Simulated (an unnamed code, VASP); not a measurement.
# Cd4SeS3: PBEsol and HSE06

The system is an interface cell of composition Cd4SeS3. A run at the HSE06 level (8 atoms, 4×4×1 k mesh) took 6.2 s in the unnamed code, on one NVIDIA GB300 GPU and 8 threads of an Arm Neoverse V2.

Cell: 8 atoms, edges of 4.124, 4.124 and 13.713 Å, angles of 90°, 90° and 120°. Single point with forces, populations and analysis of states, computed with the unnamed code. Settings: plane waves to 420 eV with PAW; a 4×4×1 k mesh; no spin polarisation. HSE06 took 6.2 s on one NVIDIA GB300 GPU and 8 threads of an Arm Neoverse V2. Result: gap 1.79 eV, largest force 0.030 eV/Å.

The cell is the same as above. Single point with forces and stress, computed with VASP 6.6.1. Settings: plane waves to 400 eV with PAW (Cd, S, Se); a 6×6×2 k mesh; no spin polarisation; PBEsol. Result: gap 0.69 eV, largest force 0.014 eV/Å.

Each time is the wall time of a single run on a shared host, where other jobs can slow it. Other jobs may have used the GPU too. The times of the unnamed code are those of a development build of December 2026. Gaps lie between the cell's highest filled and lowest empty level on the k mesh. The results hold for the settings shown, and need not be converged.
